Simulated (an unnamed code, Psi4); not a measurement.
# The cost of calculations on CH3AlCl2S

CH3AlCl2S (SMILES C[S][Al]([Cl])[Cl]) has 8 atoms, and is taken here as neutral and with spin multiplicity 1. A run at the CCSD(T)/def2-TZVPP level (241 basis functions) took 3.5 min in the unnamed code, on 4 threads of an AMD EPYC.

Neighbour distances: Al–Cl 2.08 to 2.09 Å, Al–S 2.15 Å, C–S 1.82 Å, C–H 1.09 Å. Single points, computed with the unnamed code. Each one ran with 4 threads of an AMD EPYC.

| Method | Basis | Energy (hartree) | Correlation energy (hartree) | HOMO–LUMO gap (eV) | Dipole (D) | Wall time | Notes |
| --- | --- | --- | --- | --- | --- | --- | --- |
| LDA | def2-TZVPP (241 functions) | −1595.41360 | – | 4.52 | – | 7.5 s |  |
| revPBE-D4 | def2-TZVPP (241 functions) | −1600.89661 | – | 4.78 | – | 8.6 s |  |
| B97M-V | def2-TZVPP (241 functions) | −1600.79266 | – | 5.33 | – | 26 s |  |
| r²SCAN-D4 | def2-TZVPP (241 functions) | −1601.05328 | – | 5.36 | 2.13 | 17 s | also forces |
| HSE06-D4 | def2-TZVPP (241 functions) | −1600.55893 | – | 5.94 | – | 18 s |  |
| PBE0-D4 | def2-TZVPP (241 functions) | −1600.59037 | – | 6.72 | – | 17 s |  |
| r²SCAN0-D4 | def2-TZVPP (241 functions) | −1601.03598 | – | 7.12 | – | 25 s |  |
| B2PLYP | def2-TZVPP (241 functions) | −1600.64772 | – | – | – | 19 s | 21 frozen orbitals |
| MP2 | def2-TZVP (197 functions) | −1599.09590 | −0.77478 | – | – | 14 s | 21 frozen orbitals; also forces |
| RPA@PBE | def2-TZVPP (241 functions) | −1599.58942 | −1.32546 | – | – | 9.1 s | 21 frozen orbitals |
| CCSD(T) | def2-TZVPP (241 functions) | −1599.21387 | −0.89135 | – | – | 3.5 min | 21 frozen orbitals |

On like hardware and at like settings, B2PLYP/def2-TZVPP took about 0.74 times as long as B97M-V/def2-TZVPP, RPA@PBE/def2-TZVPP about 0.35 times and CCSD(T)/def2-TZVPP about 8.0 times. A ratio under one can come from fewer iterations or a quieter host. No ratio to B97M-V/def2-TZVPP is drawn for the other higher levels, because of different settings or possibly different loads on the hosts.

Neighbour distances: Al–Cl 2.08 to 2.09 Å, Al–S 2.15 Å, C–S 1.82 Å, C–H 1.09 Å. Single points, run with Psi4 1.11. Settings: density fitting. Hardware for each run: 2 threads of an Intel Xeon Platinum 8375C (Ice Lake).

| Method | Basis | Energy (hartree) | Correlation energy (hartree) | HOMO–LUMO gap (eV) | Dipole (D) | Notes |
| --- | --- | --- | --- | --- | --- | --- |
| PBE-D4 | def2-TZVPP (241 functions) | −1600.45291 | – | 4.68 | 2.06 |  |
| r²SCAN-D4 | def2-TZVPP (241 functions) | −1601.05322 | – | 5.36 | 2.13 |  |
| ωB97M-V | def2-TZVPP (241 functions) | −1601.08562 | – | 10.63 | 2.00 |  |
| MP2 | def2-QZVPP (427 functions) | −1599.23443 | −0.86677 | – | – | 21 frozen orbitals; density fitting for correlation |
| CCSD(T) | def2-TZVPP (241 functions) | −1599.21511 | −0.89273 | – | – | 21 frozen orbitals; density fitting for correlation |

No ratio to PBE-D4/def2-TZVPP is drawn for the higher levels, since the runs differ in settings.

The CCSD(T)/def2-TZVPP (unnamed code) run was launched with `dft run in.yaml --threads 4 --pin off --events-out ev --progress --plain --max-ram 10444MiB`.

Times are wall-clock times, each measured once on a shared host, where other jobs can slow it. The times of the unnamed code are those of a development build of December 2026. Unless noted, its times include a search for a lower state from other starts. Results belong to these settings; their convergence is not shown here.
